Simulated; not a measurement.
Timings for C2H4FNOSi: r²SCANh and MP2

C2H4FNOSi has 10 atoms, and is taken here with a charge of −1 and with spin multiplicity 2. A run at the MP2/def2-TZVPD level (270 basis functions) took 2.7 min, on 4 threads of an Arm Neoverse V1.

Neighbour distances include: Si–F 1.59 Å, Si–O 1.61 Å, Si–C 1.85 Å, C–O 1.42 Å. Single points with forces, computed with an electronic-structure code. Settings: unrestricted. Hardware for each run: 4 threads of an Arm Neoverse V1.

Method          Basis                       Energy (hartree)  Correlation energy (hartree)  Wall time  Notes
r²SCANh-D3(BJ)  cc-pVDZ (108 functions)     −597.76023        –                             31 s
MP2             def2-TZVPD (270 functions)  −597.06402        −1.10937                      2.7 min    10 frozen orbitals

No ratio is drawn from the two times, since the runs differ in settings.

The MP2/def2-TZVPD run was launched with:
    dft run in.yaml --threads 4 --pin off --events-out ev --progress --plain --max-ram 10444MiB

Each time is the wall time of a single run on a host shared with other jobs, which makes it rough. The times of the program are those of a development build of December 2026. Unless noted, its times include a search for a lower state from other starts. Results belong to these settings; their convergence is not shown here.
